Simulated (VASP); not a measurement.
# What PBEsol and r²SCAN cost for K8MgZn7F24

The system is a periodic cell of composition K8MgZn7F24. A run at the r²SCAN level (40 atoms, 1×1×1 shifted k mesh) needed 17 min in VASP, with 1 MPI rank on an Intel Xeon 6975P-C (Granite Rapids).

Cell: 40 atoms, edges of 8.090 Å, angles of 90°, 13.24 Å³ per atom. Single points with forces and stress, run with VASP 6.6.1. Settings: plane waves to 520 eV with PAW (F, K_sv, Mg, Zn); a 1×1×1 shifted k mesh; no spin polarisation; symmetry off. Hardware for each run: 1 MPI rank on an Intel Xeon 6975P-C (Granite Rapids).
- PBEsol: 8.1 min; gap 4.97 eV, pressure 0.3 GPa, largest force 0.077 eV/Å
- r²SCAN: 17 min; gap 5.89 eV, pressure −0.2 GPa, largest force 0.136 eV/Å

No ratio is drawn from the two times, since the runs differ in settings. From PBEsol to r²SCAN the gap goes from 4.97 to 5.89 eV. The time of r²SCAN includes a first step with PBE, which took 6.3 min.

Each step of the r²SCAN run was launched with `mpirun -np 1 vasp_std > vasp.out`.

Each time is the wall time of a single run on a host shared with other jobs, which makes it rough. Gaps are read on the k mesh, which can miss the band edges. The 1×1×1 mesh is coarse, and a denser one would cost more. The results hold for the settings shown, and need not be converged.
